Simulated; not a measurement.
# What LDA and r²SCAN cost for W14Ru

The system is a supercell of composition W14Ru. A run at the r²SCAN level (15 atoms, 3×3×3 k mesh) needed 13 s, on 8 threads of an Intel Xeon Platinum 8259CL (Cascade Lake). Every run below took under a minute.

Cell: 15 atoms, edges of 6.368 Å, angles of 90°, 17.22 Å³ per atom. Single points with forces, run with an electronic-structure code. Settings: a 3×3×3 k mesh; no spin polarisation. Each one ran with 8 threads of an Intel Xeon Platinum 8259CL (Cascade Lake).
- LDA (plane waves to 420 eV with PAW (an earlier set)): 5.5 s; no gap, largest force 0.230 eV/Å
- PBEsol (plane waves to 420 eV with PAW (an earlier set)): 5.6 s; no gap, largest force 0.118 eV/Å
- r²SCAN (plane waves to 500 eV with PAW (an earlier set)): 13 s; no gap, largest force 0.094 eV/Å

No ratio to LDA is drawn for r²SCAN, since the runs differ in settings.

The r²SCAN run was launched with `dft run input.yaml --threads 8 --pin off --max-ram 18841MiB --backend cpu --events-out ev --progress --plain --runs-dir out`.

Each time is the wall time of a single run on a shared host, where other jobs can slow it. The program was a development build of December 2026, and later builds may differ in speed. Results belong to these settings; their convergence is not shown here.
